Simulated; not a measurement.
# How long does CCSD(T) take for C5H7NSi2?

C5H7NSi2 (SMILES N#CC1=CC=C[SiH]1[SiH3]) has 15 atoms, and is taken here as neutral and with spin multiplicity 1. A run at the CCSD(T)/def2-SVP level (155 basis functions) finished in 56 s, on 2 threads of an Intel Xeon at 2.7 GHz.

Neighbour distances include: Si–Si 2.35 Å, Si–C 1.88 to 1.90 Å, C–N 1.16 Å, C–C 1.36 to 1.47 Å. Single points, run with an electronic-structure code. Each run used 2 threads of an Intel Xeon at 2.7 GHz.
- MP2 (def2-TZVPP, 368 functions; 16 frozen orbitals): 32 s; energy −827.00076 hartree, correlation energy −1.20137 hartree
- CCSD(T) (def2-SVP, 155 functions; 16 frozen orbitals): 56 s; energy −826.41520 hartree, correlation energy −1.09720 hartree

No cost ratio is given, since the runs differ in settings.

Another geometry was used too. Neighbour distances include: Si–Si 2.32 Å, Si–C 1.89 to 1.91 Å, C–N 1.15 Å, C–C 1.34 to 1.44 Å. Single point, computed with an electronic-structure code. Settings: def2-SVP (155 functions); no search from other starts. r²SCAN-D4 took 2.9 s on 2 threads of an Intel Xeon at 2.7 GHz. Result: energy −827.86110 hartree, HOMO–LUMO gap 3.13 eV.

The CCSD(T)/def2-SVP run was launched with `dft run input.yaml --threads 2 --pin off --max-ram 5220MiB --events-out events.jsonl --progress --plain --runs-dir runs`.

Each time is the wall time of a single run on a shared host, where other jobs can slow it. The times of the program are those of a development build of December 2026. Unless noted, its times include a search for a lower state from other starts. The results hold for the settings shown, and need not be converged.
